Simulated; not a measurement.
# Timings for Na3CuO2: PBEsol and r²SCAN

The system is a crystal of composition Na3CuO2. A relaxation of cell and atoms at the r²SCAN+rVV10 level (6 atoms, 12×12×4 k mesh) took 4.0 min, on 2 threads of an Intel Xeon at 2.5 GHz (Skylake/Cascade Lake).

Starting cell: 6 atoms, space group P-3m1, edges of 3.912, 3.912 and 5.582 Å, angles of 90°, 90° and 120°, 12.33 Å³ per atom. Relaxation of cell and atoms, run with an electronic-structure code. Further output: fields on a grid. Settings: plane waves to 500 eV with PAW; a 12×12×4 k mesh; no spin polarisation. r²SCAN+rVV10 took 4.0 min on 2 threads of an Intel Xeon at 2.5 GHz (Skylake/Cascade Lake). Result: relaxed volume 11.84 Å³/atom, gap 0.30 eV.

Starting cell: 6 atoms, space group P1, edges of 3.937, 4.014 and 5.534 Å, angles of 90.9°, 89.1° and 120.4°, 12.57 Å³ per atom. Relaxation of cell and atoms, run with an electronic-structure code. Settings: plane waves to 420 eV with PAW; a 6×6×4 k mesh; no spin polarisation. PBEsol took 15 min on 2 threads of an Intel Xeon at 2.5 GHz (Skylake/Cascade Lake). Result: relaxed volume 14.06 Å³/atom, gap 1.72 eV.

The r²SCAN+rVV10 run was launched with `dft run input.yaml --threads 2 --pin off --max-ram 2211MiB --backend cpu --events-out ev --progress --plain --runs-dir out`.

Times are wall-clock times, each measured once on a shared host, where other jobs can slow it. The times of the program are those of a development build of December 2026. Gaps are read on the k mesh, which can miss the band edges. The results hold for the settings shown, and need not be converged.
